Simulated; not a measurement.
# How long does CCSD(T) take for TaSiNH4Br4?

TaSiNH4Br4 has 11 atoms, and is taken here as neutral and with spin multiplicity 1. A run at the CCSD(T)/def2-SVP level (149 basis functions) needed 85 s, on 8 threads of an AMD EPYC (Zen 3). Every run below took under five minutes.

Neighbour distances include: Ta–Br 2.46 to 2.50 Å, Ta–Si 3.45 Å, Ta–N 1.95 Å, Si–N 1.78 Å. Single points, computed with an electronic-structure code. Settings: core potential. Hardware for each run: 8 threads of an AMD EPYC (Zen 3).

| Method | Basis | Energy (hartree) | Dipole (D) | Wall time | Notes |
| --- | --- | --- | --- | --- | --- |
| LDA | def2-TZVPP | −10684.69153 | 2.04 | 8.5 s | also forces |
| PBE-D4 | def2-TZVPP | −10698.92377 | 1.94 | 13 s | also forces |
| B97M-V | def2-TZVPP | −10698.71650 | 1.83 | 50 s | also forces |
| r²SCAN-D4 | def2-TZVPP | −10700.56910 | 2.03 | 26 s | also forces |
| B3LYP-D4 | def2-TZVPP | −10700.81493 | 2.03 | 39 s | also forces |
| PBE0-D4 | def2-TZVPP | −10699.26264 | 2.04 | 39 s | also forces |
| ωB97M-V | def2-TZVPP | −10699.92990 | 2.08 | 77 s | also forces |
| PBE-QIDH | def2-TZVPP | −10697.66337 | – | 41 s |  |
| MP2 | def2-TZVPP | −10693.48275 | – | 30 s |  |
| CCSD(T) | def2-SVP (149 functions) | −10691.76474 | – | 85 s |  |

At the same numerical settings on the same kind of machine, r²SCAN-D4/def2-TZVPP took about 2.1 times as long as PBE-D4/def2-TZVPP, and ωB97M-V/def2-TZVPP about 6.1 times. No ratio to PBE-D4/def2-TZVPP is drawn for PBE-QIDH/def2-TZVPP, MP2/def2-TZVPP or CCSD(T)/def2-SVP, since the runs differ in settings.

The CCSD(T)/def2-SVP run was launched with `dft run input.yaml --threads 8 --pin off --max-ram 18432MiB --backend cpu --events-out ev --progress --plain --runs-dir out`.

Times are wall-clock times, each measured once on a host shared with other jobs, which makes it rough. The times of the program are those of a development build of December 2026. Unless noted, its times include a search for a lower state from other starts. The results hold for the settings shown, and need not be converged.
